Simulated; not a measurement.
# How long does PBE0 take for MoSCl2F2?

MoSCl2F2 has 6 atoms, and is taken here with a charge of −1 and with spin multiplicity 2. A run at the PBE0/def2-TZVPD level (258 basis functions) took 26 s, on 2 threads of an Intel Xeon Platinum 8488C (Sapphire Rapids). Every run below took under a minute.

Neighbour distances: Mo–Cl 2.28 Å, Mo–S 2.06 Å, Mo–F 1.84 Å. Single point, computed with an electronic-structure code. Settings: def2-TZVPD (258 functions); unrestricted; no search from other starts; core potential. PBE0 took 26 s on 2 threads of an Intel Xeon Platinum 8488C (Sapphire Rapids). Result: energy −1586.30601 hartree.

Another geometry was used too. Neighbour distances: Mo–Cl 2.27 to 2.33 Å, Mo–S 2.02 Å, Mo–F 1.86 to 1.88 Å. The geometry need not be a minimum. Single point, run with an electronic-structure code. Settings: def2-TZVP (213 functions); unrestricted; core potential. wPBEh took 9.5 s on 4 threads of an Arm Neoverse V2. Result: energy −1586.37687 hartree.

The PBE0/def2-TZVPD run was launched with `dft run input.yaml --threads 2 --pin off --max-ram 5220MiB --events-out events.jsonl --progress --plain --runs-dir runs`.

Each time is the wall time of a single run on a shared host, where other jobs can slow it. The program was a development build of December 2026, and later builds may differ in speed. Unless noted, its times include a search for a lower state from other starts. Results belong to these settings; their convergence is not shown here.
